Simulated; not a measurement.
How long does CCSD(T) take for CH6ClN?

CH6ClN (SMILES CN.Cl) has 9 atoms, and is taken here as neutral and with spin multiplicity 1. A run at the CCSD(T)/def2-TZVPPD level (227 basis functions) finished in 61 s, on 4 threads of an Arm Neoverse V1. Every run below took under five minutes.

Neighbour distances: C–N 1.46 Å, Cl–H 1.41 Å, N–H 1.01 Å, C–H 1.09 Å. No bond of normal length joins HCl and CH5N, which come within 1.49 Å. Single points, computed with an electronic-structure code. Each run used 4 threads of an Arm Neoverse V1.

Method     Basis                        Energy (hartree)  Correlation energy (hartree)  HOMO–LUMO gap (eV)  Wall time  Notes
PBE-D4     def2-TZVPPD (227 functions)  −556.42251        –                             –                   1.6 s
revPBE-D4  def2-TZVPPD (227 functions)  −556.63751        –                             –                   1.6 s
B97M-V     def2-TZVPPD (227 functions)  −556.60143        –                             –                   6.5 s
r²SCAN-D4  def2-TZVPPD (227 functions)  −556.64546        –                             –                   3.2 s
HF         STO-3G (25 functions)        −549.19653        –                             –                   0.10 s
B3LYP-D4   def2-TZVPPD (227 functions)  −556.76546        –                             –                   2.5 s
PBE0-D4    def2-TZVPPD (227 functions)  −556.47014        –                             7.50                2.2 s
ωB97M-V    def2-TZVPPD (227 functions)  −556.64928        –                             –                   6.5 s
B2PLYP     def2-TZVPPD (227 functions)  −556.51736        –                             –                   4.0 s      7 frozen orbitals
MP2        def2-QZVPPD (403 functions)  −556.04734        −0.66821                      –                   14 s       7 frozen orbitals
CCSD(T)    def2-TZVPPD (227 functions)  −556.05105        −0.68850                      –                   61 s       7 frozen orbitals

On like hardware and at like settings, ωB97M-V/def2-TZVPPD took about 4.0 times as long as PBE-D4/def2-TZVPPD, B2PLYP/def2-TZVPPD about 2.5 times and CCSD(T)/def2-TZVPPD about 38 times. No ratio to PBE-D4/def2-TZVPPD is drawn for MP2/def2-QZVPPD, since the runs differ in settings.

The CCSD(T)/def2-TZVPPD run was launched with:
    dft run in.yaml --threads 4 --pin off --events-out ev --progress --plain --max-ram 9574MiB

Each time is the wall time of a single run on a host shared with other jobs, which makes it rough. The program was a development build of December 2026, and later builds may differ in speed. Unless noted, its times include a search for a lower state from other starts. Results belong to these settings; their convergence is not shown here.
